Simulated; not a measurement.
# What PBE and r²SCAN cost for Al4BiAs3

The system is a crystal of composition Al4BiAs3. A run at the r²SCAN level (8 atoms, 4×4×4 k mesh) finished in 9.5 s, on 2 threads of an Arm Neoverse V2.

Cell: 8 atoms, space group P-43m, edges of 5.846 Å, angles of 90°, 24.97 Å³ per atom. Single points with forces, stress and bands on a path, run with an electronic-structure code. Settings: a 4×4×4 k mesh; no spin polarisation. Each one ran with 2 threads of an Arm Neoverse V2.

| Method | Basis | Gap (eV) | Pressure (GPa) | Largest force (eV/Å) | Wall time |
| --- | --- | --- | --- | --- | --- |
| PBE | PAW, 420 eV | 0.39 | 1.7 | 0.038 | 4.3 s |
| r²SCAN | PAW, 500 eV | 0.73 | 0.0 | 0.001 | 9.5 s |

No cost ratio is given, since the runs differ in settings.

The r²SCAN run was launched with `dft run input.yaml --threads 2 --pin off --max-ram 3686MiB --backend cpu --events-out ev --progress --plain --runs-dir out`.

Times are wall-clock times, each measured once on a host shared with other jobs, which makes it rough. The times of the program are those of a development build of December 2026. Gaps are read on the k mesh, which can miss the band edges. Results belong to these settings; their convergence is not shown here.
